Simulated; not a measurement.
# Timings for Pd5Sn: PBEsol and r²SCAN

The system is a crystal of composition Pd5Sn. A relaxation of cell and atoms at the r²SCAN level (6 atoms, 12×12×8 k mesh) needed 5.6 min, on 1 thread of an Arm Neoverse V1.

Starting cell: 6 atoms, space group P6/mmm, edges of 5.093, 5.093 and 4.648 Å, angles of 90°, 90° and 120°, 17.40 Å³ per atom. Relaxation of cell and atoms, run with an electronic-structure code. Settings: plane waves to 500 eV with PAW; a 12×12×8 k mesh; no spin polarisation. r²SCAN took 5.6 min on 1 thread of an Arm Neoverse V1. Result: relaxed volume 17.40 Å³/atom, no gap.

Starting cell: 6 atoms, space group P6/mmm, edges of 5.083, 5.083 and 4.564 Å, angles of 90°, 90° and 120°, 17.02 Å³ per atom. Relaxation of cell and atoms, run with an electronic-structure code. Settings: plane waves to 420 eV with PAW; a 12×12×8 k mesh; no spin polarisation. PBEsol took 2.2 min on 1 thread of an Arm Neoverse V1. Result: relaxed volume 17.00 Å³/atom, no gap.

The r²SCAN run was launched with `dft run input.yaml --threads 1 --pin off --max-ram 2560MiB --backend cpu --events-out ev --progress --plain --runs-dir out`.

Each time is the wall time of a single run on a shared host, where other jobs can slow it. The program was a development build of December 2026, and later builds may differ in speed. The results hold for the settings shown, and need not be converged.
